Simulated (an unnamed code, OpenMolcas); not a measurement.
# What PBE and CCSD(T) cost for SiHO2Cl2

SiHO2Cl2 (SMILES [O][Si](O)(Cl)Cl) has 6 atoms, and is taken here as neutral and with spin multiplicity 4, which need not be its ground state. A run at the CCSD(T)/cc-pVDZ level (87 basis functions) finished in 3.1 min in the unnamed code, on 1 thread of an Arm Neoverse V2.

Neighbour distances: Si–Cl 2.01 to 2.03 Å, Si–O 1.62 to 1.65 Å, O–H 0.96 Å. Single points, computed with the unnamed code. Settings: cc-pVDZ (87 functions); unrestricted. Each one ran with 1 thread of an Arm Neoverse V2.

| Method | Energy (hartree) | Correlation energy (hartree) | Wall time | Notes |
| --- | --- | --- | --- | --- |
| PBE | −1360.11545 | – | 24 s |  |
| SVWN5 | −1355.61117 | – | 13 s |  |
| r²SCAN | −1360.62554 | – | 63 s |  |
| HF | −1358.09085 | – | 60 s |  |
| B3LYP | −1360.81070 | – | 51 s |  |
| PBE0 | −1360.18402 | – | 65 s |  |
| ωB97M-V | −1360.64791 | – | 4.4 min |  |
| B2PLYP | −1360.19798 | – | 1.8 min | 17 frozen orbitals |
| MP2 | −1358.73310 | −0.64226 | 66 s | 17 frozen orbitals |
| RPA@PBE0 | −1359.02845 | −1.04735 | 96 s | 17 frozen orbitals |
| CCSD(T) | −1358.80499 | −0.71414 | 3.1 min | 17 frozen orbitals |

No ratio to PBE is drawn for the higher levels, because of different settings or searches for a lower state. MP2 gives 90 % of the correlation energy of CCSD(T).

The geometry is the same as above. Single points, run with OpenMolcas 26.06. Settings: cc-pVDZ (87 functions). Each one ran with 1 thread of an Arm Neoverse V2.

| Method | Energy (hartree) | Dipole (D) | Notes |
| --- | --- | --- | --- |
| PBE | −1360.11545 | 0.68 | unrestricted |
| r²SCAN | −1360.62557 | 0.58 | unrestricted |
| HF | −1358.06439 | 4.64 | unrestricted |
| PBE0 | −1360.18402 | 1.31 | unrestricted |
| CCSD(T) | −1358.80545 | – | 17 frozen orbitals; restricted open-shell |

The CCSD(T) (unnamed code) run was launched with `dft run run.yaml --threads 1 --pin off --max-ram 3480MiB --events-out events.jsonl --progress --plain --runs-dir runs`.

Times are wall-clock times, each measured once on a host shared with other jobs, which makes it rough. The unnamed code was a development build of December 2026, and later builds may differ in speed. Unless noted, its times include a search for a lower state from other starts. The results hold for the settings shown, and need not be converged.
